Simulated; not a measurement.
# Timings for Si2H3Cl2F: PBE, CCSD(T) and more

Si2H3Cl2F has 8 atoms, and is taken here as neutral and with spin multiplicity 1. A run at the CCSD(T)/def2-TZVPP level (241 basis functions) took 2.5 min, on 4 threads of an Intel Xeon at 2.5 GHz.

Neighbour distances: Si–Cl 2.06 Å, Si–Si 2.49 Å, Si–F 1.84 to 1.88 Å, Si–H 1.48 Å. The geometry comes from a search for a transition state. Single points, run with an electronic-structure code. Each one ran with 4 threads of an Intel Xeon at 2.5 GHz.

| Method | Basis | Energy (hartree) | Correlation energy (hartree) | HOMO–LUMO gap (eV) | Wall time | Notes |
| --- | --- | --- | --- | --- | --- | --- |
| LDA | def2-TZVPP (241 functions) | −1595.28545 | – | – | 2.7 s |  |
| PBE-D4 | def2-TZVPP (241 functions) | −1600.45983 | – | – | 3.2 s |  |
| B97M-V | def2-TZVPP (241 functions) | −1600.79727 | – | – | 11 s |  |
| r²SCAN-D4 | def2-TZVPP (241 functions) | −1601.06910 | – | – | 7.0 s |  |
| HF | STO-3G (44 functions) | −1580.21309 | – | – | 0.40 s |  |
| B3LYP-D4 | def2-TZVPP (241 functions) | −1601.30416 | – | – | 6.5 s |  |
| PBE0-D4 | def2-TZVPP (241 functions) | −1600.58341 | – | 5.23 | 7.5 s |  |
| ωB97M-V | def2-TZVPP (241 functions) | −1601.10898 | – | – | 17 s |  |
| PBE-QIDH | def2-TZVPP (241 functions) | −1600.22458 | – | – | 12 s | 21 frozen orbitals |
| MP2 | def2-QZVPP (427 functions) | −1599.23472 | −0.96400 | – | 37 s | 21 frozen orbitals |
| RPA@PBE | def2-TZVPP (241 functions) | −1599.60573 | −1.46073 | – | 7.5 s | 21 frozen orbitals |
| CCSD(T) | def2-TZVPP (241 functions) | −1599.19481 | −0.97300 | – | 2.5 min | 21 frozen orbitals |

On like hardware and at like settings, PBE-QIDH/def2-TZVPP took about 3.6 times as long as PBE-D4/def2-TZVPP, RPA@PBE/def2-TZVPP about 2.4 times and CCSD(T)/def2-TZVPP about 47 times. No ratio to PBE-D4/def2-TZVPP is drawn for MP2/def2-QZVPP, since the runs differ in settings.

The CCSD(T)/def2-TZVPP run was launched with `dft run in.yaml --threads 4 --pin off --events-out ev --progress --plain --max-ram 9574MiB`.

Times are wall-clock times, each measured once on a shared host, where other jobs can slow it. The program was a development build of December 2026, and later builds may differ in speed. Unless noted, its times include a search for a lower state from other starts. Results belong to these settings; their convergence is not shown here.
